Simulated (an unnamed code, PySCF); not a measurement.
# The cost of calculations on C5H7N3O

C5H7N3O (SMILES CC(=O)c1nncn1C) has 16 atoms, and is taken here as neutral and with spin multiplicity 1. A run at the CCSD(T)/def2-SVP level (161 basis functions) finished in 70 s in the unnamed code, on 4 threads of an Arm Neoverse V2.

Neighbour distances include: C–O 1.21 Å, N–N 1.33 Å, C–N 1.31 to 1.43 Å, C–C 1.47 to 1.50 Å. NMR calculations with field gradients, run with PySCF 2.14.0 (with in-house routines). Settings: density fitting. Each run used 1 thread of an Arm Neoverse V1.

| Method | Basis | Mean C shielding (ppm) | Mean H shielding (ppm) | HOMO–LUMO gap (eV) | Notes |
| --- | --- | --- | --- | --- | --- |
| PBE | pcseg-1 (161 functions) | 81.8 | 27.66 | 3.17 | also a triplet excitation and fields on a grid |
| PBE0 | pcSseg-1 (188 functions) | 73.3 | 27.60 | 5.80 |  |

Another geometry was used too. Neighbour distances include: C–O 1.21 Å, N–N 1.34 Å, C–N 1.31 to 1.45 Å, C–C 1.48 to 1.50 Å. Single points, computed with the unnamed code. Hardware for each run: 4 threads of an Arm Neoverse V2.

| Method | Basis | Energy (hartree) | Correlation energy (hartree) | Wall time | Notes |
| --- | --- | --- | --- | --- | --- |
| MP2 | def2-TZVPP (377 functions) | −433.40237 | −1.63769 | 13 s | 9 frozen orbitals |
| CCSD(T) | def2-SVP (161 functions) | −432.70420 | −1.43251 | 70 s | 9 frozen orbitals |

No cost ratio is given, since the runs differ in settings.

Another geometry was used too. Neighbour distances include: C–O 1.20 Å, N–N 1.33 Å, C–N 1.30 to 1.44 Å, C–C 1.48 to 1.51 Å. Single point, computed with the unnamed code. Settings: def2-SVP (161 functions); no search from other starts. r²SCAN-D4 took 2.2 s on 4 threads of an Arm Neoverse V2. Result: energy −433.62725 hartree.

The CCSD(T)/def2-SVP run was launched with `dft run input.yaml --threads 4 --pin off --max-ram 7830MiB --events-out events.jsonl --progress --plain --runs-dir runs`.

Times are wall-clock times, each measured once on a host shared with other jobs, which makes it rough. The unnamed code was a development build of December 2026, and later builds may differ in speed. Unless noted, its times include a search for a lower state from other starts. Results belong to these settings; their convergence is not shown here.
